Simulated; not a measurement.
# The cost of calculations on C4H6O5

C4H6O5 (SMILES O=COC(=O)OCCO) has 15 atoms, and is taken here as neutral and with spin multiplicity 1. A run at the CCSD(T)/def2-SVP level (156 basis functions) took 71 s, on 4 threads of an Arm Neoverse V1. Every run below took under five minutes.

Neighbour distances: C–O 1.19 to 1.44 Å, C–C 1.52 Å, O–H 0.97 Å, C–H 1.10 to 1.11 Å. Single points, run with an electronic-structure code. Hardware for each run: 4 threads of an Arm Neoverse V1.

| Method | Basis | Energy (hartree) | Correlation energy (hartree) | Wall time | Notes |
| --- | --- | --- | --- | --- | --- |
| MP2 | def2-TZVPP (363 functions) | −531.31213 | −1.80461 | 11 s | 9 frozen orbitals |
| CCSD(T) | def2-SVP (156 functions) | −530.40177 | −1.52581 | 71 s | 9 frozen orbitals |

No cost ratio is given, since the runs differ in settings.

Another geometry was used too. Neighbour distances: C–O 1.18 to 1.44 Å, C–C 1.54 Å, O–H 0.97 Å, C–H 1.09 to 1.10 Å. Single point, computed with an electronic-structure code. Settings: def2-SVP (156 functions); no search from other starts. r²SCAN-D4 took 2.1 s on 4 threads of an Arm Neoverse V1. Result: energy −531.48717 hartree.

The CCSD(T)/def2-SVP run was launched with `dft run input.yaml --threads 4 --pin off --max-ram 7830MiB --events-out events.jsonl --progress --plain --runs-dir runs`.

Times are wall-clock times, each measured once on a host shared with other jobs, which makes it rough. The program was a development build of December 2026, and later builds may differ in speed. Unless noted, its times include a search for a lower state from other starts. The results hold for the settings shown, and need not be converged.
